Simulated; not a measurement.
# The cost of calculations on CHFGeSi

CHFGeSi (SMILES F[Si]1=[Ge]=[CH]1) has 5 atoms, and is taken here as neutral and with spin multiplicity 3, which need not be its ground state. A run at the r²SCAN-D4/def2-SVP level (83 basis functions) finished in 6.0 s, on 1 thread of an AMD EPYC 7R43 (Zen 3). Every run below took under ten seconds.

Neighbour distances include: Ge–Si 2.53 Å, Ge–C 1.88 Å, Si–F 1.66 Å, Si–C 1.86 Å. Single points, run with an electronic-structure code. Settings: unrestricted. Hardware for each run: 1 thread of an AMD EPYC 7R43 (Zen 3).

| Method | Basis | Energy (hartree) | Wall time | Notes |
| --- | --- | --- | --- | --- |
| r²SCAN-D4 | def2-SVP (83 functions) | −2504.42624 | 6.0 s | no search from other starts |
| HF | STO-3G (38 functions) | −2473.22215 | 2.0 s |  |

No ratio is drawn from the two times, since the runs differ in settings.

The r²SCAN-D4/def2-SVP run was launched with `dft run input.yaml --threads 1 --pin off --max-ram 2610MiB --events-out events.jsonl --progress --plain --runs-dir runs`.

Each time is the wall time of a single run on a shared host, where other jobs can slow it. The times of the program are those of a development build of December 2026. Unless noted, its times include a search for a lower state from other starts. The results hold for the settings shown, and need not be converged.
